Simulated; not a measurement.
# What MP2 and CCSD(T) cost for SnGeH2F2

SnGeH2F2 has 6 atoms, and is taken here as neutral and with spin multiplicity 1. A run at the CCSD(T)/def2-SVP level (96 basis functions) took 9.3 s, on 1 thread of an AMD EPYC 9R45 (Zen 5). Every run below took under ten seconds.

Neighbour distances include: Sn–Ge 2.69 Å, Sn–F 2.35 Å, Ge–F 1.75 to 1.90 Å, Sn–H 1.79 Å. Single points, computed with an electronic-structure code. Settings: core potential. Each run used 1 thread of an AMD EPYC 9R45 (Zen 5).
- MP2 (def2-TZVPP, 188 functions; 15 frozen orbitals): 4.2 s; energy −2489.97039 hartree, correlation energy −1.06328 hartree
- CCSD(T) (def2-SVP, 96 functions; 15 frozen orbitals): 9.3 s; energy −2489.10640 hartree, correlation energy −0.72948 hartree

No ratio is drawn from the two times, since the runs differ in settings.

The CCSD(T)/def2-SVP run was launched with `dft run input.yaml --threads 1 --pin off --max-ram 2610MiB --events-out events.jsonl --progress --plain --runs-dir runs`.

Times are wall-clock times, each measured once on a host shared with other jobs, which makes it rough. The program was a development build of December 2026, and later builds may differ in speed. Unless noted, its times include a search for a lower state from other starts. Results belong to these settings; their convergence is not shown here.
